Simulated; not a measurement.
# SiSbNH6 at 11 levels of theory: results, times and hardware

SiSbNH6 (SMILES [NH2][SbH][SiH3]) has 9 atoms, and is taken here as neutral and with spin multiplicity 1. A run at the CCSD(T)/def2-TZVPP level (207 basis functions) took 2.5 min, on 2 threads of an Intel Xeon Platinum 8259CL (Cascade Lake).

Neighbour distances include: Si–Sb 2.59 Å, Sb–N 2.05 Å, Sb–H 1.71 Å, Si–H 1.49 Å. Single points, computed with an electronic-structure code. Settings: core potential. Each run used 2 threads of an Intel Xeon Platinum 8259CL (Cascade Lake).

| Method | Basis | Energy (hartree) | Correlation energy (hartree) | HOMO–LUMO gap (eV) | Dipole (D) | Wall time | Notes |
| --- | --- | --- | --- | --- | --- | --- | --- |
| BLYP-D4 | def2-TZVPP (207 functions) | −588.06835 | – | 4.04 | – | 4.3 s |  |
| revPBE-D4 | def2-TZVPP (207 functions) | −588.12234 | – | 4.13 | – | 4.2 s |  |
| B97M-V | def2-TZVPP (207 functions) | −588.04843 | – | 4.55 | – | 15 s |  |
| r²SCAN-D4 | def2-TZVPP (207 functions) | −588.16829 | – | 4.58 | 0.95 | 9.0 s | also forces |
| HSE06-D4 | def2-TZVPP (207 functions) | −587.94236 | – | 5.24 | – | 7.5 s |  |
| PBE0-D4 | def2-TZVPP (207 functions) | −587.95454 | – | 5.99 | – | 6.0 s |  |
| r²SCANh-D4 | def2-TZVPP (207 functions) | −588.15074 | – | 5.28 | – | 9.0 s |  |
| PBE-QIDH | def2-TZVPP (207 functions) | −587.65512 | – | – | – | 13 s | 10 frozen orbitals |
| MP2 | def2-QZVPP (389 functions) | −587.14455 | −0.96930 | – | – | 40 s | 10 frozen orbitals |
| RPA@PBE | def2-TZVPP (207 functions) | −587.23602 | −1.12303 | – | – | 11 s | 10 frozen orbitals |
| CCSD(T) | def2-TZVPP (207 functions) | −586.91823 | −0.75720 | – | – | 2.5 min | 10 frozen orbitals |

At the same numerical settings on the same kind of machine, PBE-QIDH/def2-TZVPP took about 2.9 times as long as BLYP-D4/def2-TZVPP, RPA@PBE/def2-TZVPP about 2.6 times and CCSD(T)/def2-TZVPP about 35 times. No ratio to BLYP-D4/def2-TZVPP is drawn for r²SCAN-D4/def2-TZVPP or MP2/def2-QZVPP, since the runs differ in settings.

The CCSD(T)/def2-TZVPP run was launched with `dft run in.yaml --threads 2 --pin off --events-out ev --progress --plain --max-ram 4352MiB`.

Each time is the wall time of a single run on a shared host, where other jobs can slow it. The program was a development build of December 2026, and later builds may differ in speed. Unless noted, its times include a search for a lower state from other starts. Results belong to these settings; their convergence is not shown here.
